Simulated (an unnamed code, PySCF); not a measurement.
# How long does CCSD(T) take for CH3F2Ga?

CH3F2Ga (SMILES [CH3][Ga]([F])[F]) has 7 atoms, and is taken here as neutral and with spin multiplicity 1. A run at the CCSD(T)/def2-SVP level (89 basis functions) finished in 29 s in the unnamed code, on 1 thread of an Arm Neoverse V2. Every run below took under a minute.

Neighbour distances: Ga–F 1.75 Å, Ga–C 1.93 Å, C–H 1.09 Å. Single points, run with the unnamed code. Settings: def2-SVP (89 functions). Each one ran with 1 thread of an Arm Neoverse V2.

| Method | Energy (hartree) | Correlation energy (hartree) | HOMO–LUMO gap (eV) | Wall time | Notes |
| --- | --- | --- | --- | --- | --- |
| BLYP | −2164.13350 | – | 6.25 | 5.1 s |  |
| PBE | −2163.56963 | – | 6.39 | 5.4 s |  |
| r²SCAN | −2163.99372 | – | 7.17 | 11 s |  |
| HF | −2161.39809 | – | 15.14 | 2.5 s |  |
| B3LYP | −2164.15841 | – | 8.26 | 7.2 s |  |
| PBE0 | −2163.61737 | – | 8.90 | 6.9 s |  |
| ωB97X | −2164.10360 | – | 13.34 | 23 s |  |
| B2PLYP | −2163.54961 | – | – | 12 s | 12 frozen orbitals |
| MP2 | −2162.12781 | −0.72972 | – | 3.3 s | 12 frozen orbitals |
| CCSD(T) | −2162.15228 | −0.75419 | – | 29 s | 12 frozen orbitals |

At the same numerical settings on the same kind of machine, r²SCAN took about 2.1 times as long as PBE, PBE0 about 1.3 times and B2PLYP about 2.2 times. No ratio to PBE is drawn for MP2 or CCSD(T), since the runs differ in settings. MP2 gives 97 % of the correlation energy of CCSD(T).

Neighbour distances: Ga–F 1.75 Å, Ga–C 1.93 Å, C–H 1.09 Å. Single points, computed with PySCF 2.14.0. Settings: def2-TZVPP (183 functions); density fitting. Each one ran with 2 threads of an Intel Xeon 6975P-C (Granite Rapids).

| Method | Energy (hartree) | HOMO–LUMO gap (eV) | Dipole (D) | Notes |
| --- | --- | --- | --- | --- |
| PBE-D4 | −2164.12202 | 6.41 | 3.41 |  |
| r²SCAN-D4 | −2164.54185 | 7.14 | 3.48 |  |
| PBE0-D4 | −2164.16518 | 8.86 | 3.53 |  |
| PBE-QIDH | −2163.70067 | – | – | 17 frozen orbitals |

The CCSD(T)/def2-SVP run was launched with `dft run run.yaml --threads 1 --pin off --max-ram 2610MiB --events-out events.jsonl --progress --plain --runs-dir runs`.

Each time is the wall time of a single run on a host shared with other jobs, which makes it rough. The unnamed code was a development build of December 2026, and later builds may differ in speed. Unless noted, its times include a search for a lower state from other starts. The results hold for the settings shown, and need not be converged.
